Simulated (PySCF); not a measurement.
# C3H5F6GaO: results and run times by method

C3H5F6GaO (SMILES OC(C(F)(F)F)C(F)(F)F.[GaH3]) has 16 atoms, and is taken here as neutral and with spin multiplicity 1. An NMR calculation at the PBE0/pcSseg-1 level (236 basis functions) finished in 2.3 min in PySCF, on 1 thread of an Arm Neoverse N1. Every run below took under five minutes.

Neighbour distances include: C–F 1.33 to 1.34 Å, C–O 1.39 Å, C–C 1.54 Å, Ga–H 1.55 to 1.57 Å. No bond of normal length joins GaH3 and C3H2F6O, which come within 2.42 Å. NMR calculations, computed with PySCF 2.14.0 (with in-house routines). Settings: density fitting. Hardware for each run: 1 thread of an Arm Neoverse N1.

| Method | Basis | Mean C shielding (ppm) | Mean H shielding (ppm) | HOMO–LUMO gap (eV) | Wall time | Notes |
| --- | --- | --- | --- | --- | --- | --- |
| BLYP | cc-pVDZ (192 functions) | 80.9 | 27.12 | 5.07 | 2.3 min |  |
| PBE0 | pcSseg-1 (236 functions) | 75.4 | 26.91 | 7.17 | 2.3 min | also field gradients |

No ratio is drawn from the two times, since the runs differ in settings.

Times are wall-clock times, each measured once on a host shared with other jobs, which makes it rough. Results belong to these settings; their convergence is not shown here.
